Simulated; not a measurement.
# What PBE and CCSD(T) cost for BH2S

BH2S has 4 atoms, and is taken here as neutral and with spin multiplicity 6, which need not be its ground state. A run at the CCSD(T)/def2-QZVPP level (187 basis functions) needed 48 s, on 4 threads of an Arm Neoverse V1. Every run below took under a minute.

Neighbour distances: B–S 1.88 Å, B–H 1.20 Å. Single points, computed with an electronic-structure code. Settings: unrestricted.

| Method | Basis | Energy (hartree) | Correlation energy (hartree) | Wall time | Hardware | Notes |
| --- | --- | --- | --- | --- | --- | --- |
| BLYP | def2-QZVPP (187 functions) | −423.78835 | – | 29 s | 1 thread, Arm Neoverse V1 |  |
| PBE | def2-QZVPP (187 functions) | −423.59053 | – | 17 s | 1 thread, Arm Neoverse V1 |  |
| B97M-V | def2-QZVPP (187 functions) | −423.69719 | – | 49 s | 1 thread, Arm Neoverse V1 |  |
| r²SCAN | def2-QZVPP (187 functions) | −423.75815 | – | 32 s | 1 thread, Arm Neoverse V1 |  |
| HF | def2-QZVPP (187 functions) | −422.96784 | – | 15 s | 1 thread, Arm Neoverse V1 |  |
| B3LYP | def2-QZVPP (187 functions) | −423.81705 | – | 7.5 s | 1 thread, Arm Neoverse V1 |  |
| PBE0 | def2-QZVPP (187 functions) | −423.61847 | – | 8.5 s | 1 thread, Arm Neoverse V1 |  |
| ωB97M-V | def2-QZVPP (187 functions) | −423.73118 | – | 44 s | 1 thread, Arm Neoverse V1 |  |
| B2PLYP | def2-QZVPP (187 functions) | −423.63180 | – | 47 s | 1 thread, Arm Neoverse V1 | 6 frozen orbitals |
| CCSD(T) | def2-TZVPP (101 functions) | −423.21904 | −0.26927 | 20 s | 1 × NVIDIA H100 + 2 threads, AMD EPYC 7R13 (Zen 3) | 6 frozen orbitals |
| CCSD(T) | def2-QZVPP (187 functions) | −423.25243 | −0.28458 | 48 s | 4 threads, Arm Neoverse V1 | 6 frozen orbitals |

No ratio to PBE/def2-QZVPP is drawn for the higher levels, because of different hardware or settings or searches for a lower state. The T1 diagnostic reaches 0.050, so coupled cluster is less dependable here than usual.

The CCSD(T)/def2-QZVPP run was launched with `dft run in.yaml --threads 4 --pin off --events-out ev --progress --plain --max-ram 9574MiB`.

Each time is the wall time of a single run on a host shared with other jobs, which makes it rough. Other jobs may have used the GPU too. The program was a development build of December 2026, and later builds may differ in speed. Unless noted, its times include a search for a lower state from other starts. The results hold for the settings shown, and need not be converged.
